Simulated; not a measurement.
# CH3AlClFGe: results and run times by method

CH3AlClFGe has 8 atoms, and is taken here as neutral and with spin multiplicity 1. A run at the r²SCAN-D4/def2-SVP level (111 basis functions) needed 2.0 s, on 2 threads of an Intel Xeon Platinum 8259CL (Cascade Lake). Every run below took under ten seconds.

Neighbour distances include: Al–Ge 2.64 Å, Ge–C 1.81 Å, Al–Cl 2.03 Å, Al–F 1.67 Å. Single points, run with an electronic-structure code. Hardware for each run: 2 threads of an Intel Xeon Platinum 8259CL (Cascade Lake).

| Method | Basis | Energy (hartree) | HOMO–LUMO gap (eV) | Wall time | Notes |
| --- | --- | --- | --- | --- | --- |
| r²SCAN-D4 | def2-SVP (111 functions) | −2918.74005 | 2.37 | 2.0 s | no search from other starts |
| HF | STO-3G (49 functions) | −2882.55657 | – | 0.42 s |  |

No ratio is drawn from the two times, since the runs differ in settings.

The r²SCAN-D4/def2-SVP run was launched with `dft run input.yaml --threads 2 --pin off --max-ram 4350MiB --events-out events.jsonl --progress --plain --runs-dir runs`.

Times are wall-clock times, each measured once on a shared host, where other jobs can slow it. The program was a development build of December 2026, and later builds may differ in speed. Unless noted, its times include a search for a lower state from other starts. The results hold for the settings shown, and need not be converged.
